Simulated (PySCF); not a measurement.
# Timings for C5H4OP2: CAM-B3LYP and PBE0

C5H4OP2 (SMILES O=Cc1cpcpc1) has 12 atoms, and is taken here as neutral and with spin multiplicity 1. An NMR calculation at the PBE0/pcSseg-1 level (170 basis functions) finished in 24 s in PySCF, on 1 thread of an Arm Neoverse V1. Every run below took under a minute.

Neighbour distances: C–P 1.62 to 1.75 Å, C–O 1.19 Å, C–C 1.41 to 1.55 Å, C–H 1.10 to 1.24 Å. TDDFT calculation with polarisability, computed with PySCF 2.14.0 (with in-house routines). Settings: def2-SVPD (203 functions); density fitting. CAM-B3LYP (5 singlets and 2 triplets) took 33 s on 1 thread of an Arm Neoverse V1. Result: lowest singlet excitation 3.47 eV, HOMO–LUMO gap 6.47 eV.

The geometry is the same as above. NMR calculation with field gradients and a triplet excitation, computed with PySCF 2.14.0 (with in-house routines). Settings: pcSseg-1 (170 functions); density fitting. PBE0 took 24 s on 1 thread of an Arm Neoverse V1. Result: mean C shielding 13.5 ppm, mean H shielding 20.55 ppm, HOMO–LUMO gap 4.31 eV.

Each time is the wall time of a single run on a shared host, where other jobs can slow it. The results hold for the settings shown, and need not be converged.
